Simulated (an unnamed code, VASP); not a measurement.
# Au2ZnCl4: results and run times by method

The system is a crystal of composition Au2ZnCl4. A relaxation of cell and atoms at the r²SCAN+rVV10 level (7 atoms, 4×4×6 k mesh) finished in 2.2 h in VASP, with 1 MPI rank on an AMD EPYC (Zen 5).

Starting cell: 7 atoms, space group P-42m, edges of 6.060, 6.060 and 4.924 Å, angles of 90°, 25.83 Å³ per atom. Relaxation of cell and atoms, run with VASP 6.6.1. Settings: plane waves to 550 eV with PAW (Au, Cl, Zn); a 4×4×6 k mesh; no spin polarisation. r²SCAN+rVV10 took 2.2 h with 1 MPI rank on an AMD EPYC (Zen 5). Result: relaxed volume 25.18 Å³/atom, gap 1.22 eV.

The time of r²SCAN+rVV10 includes a first relaxation with PBE, which took 18 min.

Starting cell: 7 atoms, space group P1, edges of 6.097, 6.110 and 4.892 Å, angles of 90°, 89.6° and 89.7°, 26.03 Å³ per atom. Relaxation of cell and atoms, run with the unnamed code. Settings: plane waves to 420 eV with PAW; a 4×4×4 k mesh; no spin polarisation. PBEsol result: relaxed volume 32.63 Å³/atom, gap 3.16 eV.

Each step of the r²SCAN+rVV10 run was launched with `mpirun -np 1 vasp_std > vasp.out`.

Each time is the wall time of a single run on a shared host, where other jobs can slow it. Gaps are read on the k mesh, which can miss the band edges. The results hold for the settings shown, and need not be converged.
